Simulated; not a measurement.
# ZnBH2F: results and run times by method

ZnBH2F has 5 atoms, and is taken here as neutral and with spin multiplicity 1. A run at the CCSD(T)/def2-TZVPP level (154 basis functions) needed 10 s, on 2 threads of an Intel Xeon 6975P-C (Granite Rapids).

Neighbour distances: B–F 1.32 Å, B–H 1.20 Å. No bond of normal length joins BH2F and Zn, which come within 3.57 Å. Single points, run with an electronic-structure code. Settings: def2-TZVPP (154 functions). Each run used 2 threads of an Intel Xeon 6975P-C (Granite Rapids).
- PBE-D4: 0.65 s; energy −1904.96367 hartree
- r²SCAN-D4: 1.2 s; energy −1905.28954 hartree
- B3LYP-D4: 1.1 s; energy −1905.44357 hartree
- PBE0-D4: 0.95 s; energy −1904.98680 hartree, HOMO–LUMO gap 5.16 eV
- ωB97M-V: 2.8 s; energy −1905.23220 hartree
- CCSD(T) (11 frozen orbitals): 10 s; energy −1904.02994 hartree, correlation energy −0.84379 hartree

With matching settings and hardware, ωB97M-V took about 2.3 times as long as r²SCAN-D4, and CCSD(T) about 8.3 times. No ratio to r²SCAN-D4 is drawn for PBE0-D4, because of a very short run.

The CCSD(T) run was launched with `dft run in.yaml --threads 2 --pin off --events-out ev --progress --plain --max-ram 4352MiB`.

Each time is the wall time of a single run on a shared host, where other jobs can slow it. The program was a development build of December 2026, and later builds may differ in speed. Unless noted, its times include a search for a lower state from other starts. Results belong to these settings; their convergence is not shown here.
